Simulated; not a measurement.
# The cost of calculations on C2H11AsSi

C2H11AsSi has 15 atoms, and is taken here as neutral and with spin multiplicity 1. A run at the CCSD(T)/def2-TZVPP level (306 basis functions) took 4.9 min, on 8 threads of an Arm Neoverse V2. Every run below took under ten minutes.

Neighbour distances include: Si–As 2.80 Å, Si–C 1.86 to 2.17 Å, As–H 1.53 Å, Si–H 1.48 to 1.69 Å. The geometry comes from a search for a transition state. Single points, run with an electronic-structure code. Each run used 8 threads of an Arm Neoverse V2.

| Method | Basis | Energy (hartree) | Correlation energy (hartree) | HOMO–LUMO gap (eV) | Wall time | Notes |
| --- | --- | --- | --- | --- | --- | --- |
| LDA | def2-TZVPP (306 functions) | −2602.87039 | – | – | 1.2 s |  |
| PBE-D4 | def2-TZVPP (306 functions) | −2607.53480 | – | – | 2.0 s |  |
| B97M-V | def2-TZVPP (306 functions) | −2607.65122 | – | – | 9.0 s |  |
| r²SCAN-D4 | def2-TZVPP (306 functions) | −2608.05139 | – | – | 4.1 s |  |
| HF | STO-3G (48 functions) | −2575.86695 | – | – | 0.15 s |  |
| B3LYP-D4 | def2-TZVPP (306 functions) | −2608.22942 | – | – | 2.9 s |  |
| PBE0-D4 | def2-TZVPP (306 functions) | −2607.64511 | – | 5.30 | 3.3 s |  |
| ωB97M-V | def2-TZVPP (306 functions) | −2607.90641 | – | – | 8.5 s |  |
| PBE-QIDH | def2-TZVPP (306 functions) | −2607.21470 | – | – | 6.0 s | 16 frozen orbitals |
| MP2 | def2-QZVPP (603 functions) | −2606.37152 | −1.13677 | – | 30 s | 16 frozen orbitals |
| RPA@PBE | def2-TZVPP (306 functions) | −2606.51908 | −1.40607 | – | 5.5 s | 16 frozen orbitals |
| CCSD(T) | def2-TZVPP (306 functions) | −2606.08589 | −0.91016 | – | 4.9 min | 16 frozen orbitals |

At the same numerical settings on the same kind of machine, PBE-QIDH/def2-TZVPP took about 3.0 times as long as PBE-D4/def2-TZVPP, RPA@PBE/def2-TZVPP about 2.8 times and CCSD(T)/def2-TZVPP about 150 times. No ratio to PBE-D4/def2-TZVPP is drawn for MP2/def2-QZVPP, since the runs differ in settings.

The CCSD(T)/def2-TZVPP run was launched with `dft run in.yaml --threads 8 --pin off --events-out ev --progress --plain --max-ram 19148MiB`.

Times are wall-clock times, each measured once on a host shared with other jobs, which makes it rough. The times of the program are those of a development build of December 2026. Unless noted, its times include a search for a lower state from other starts. Results belong to these settings; their convergence is not shown here.
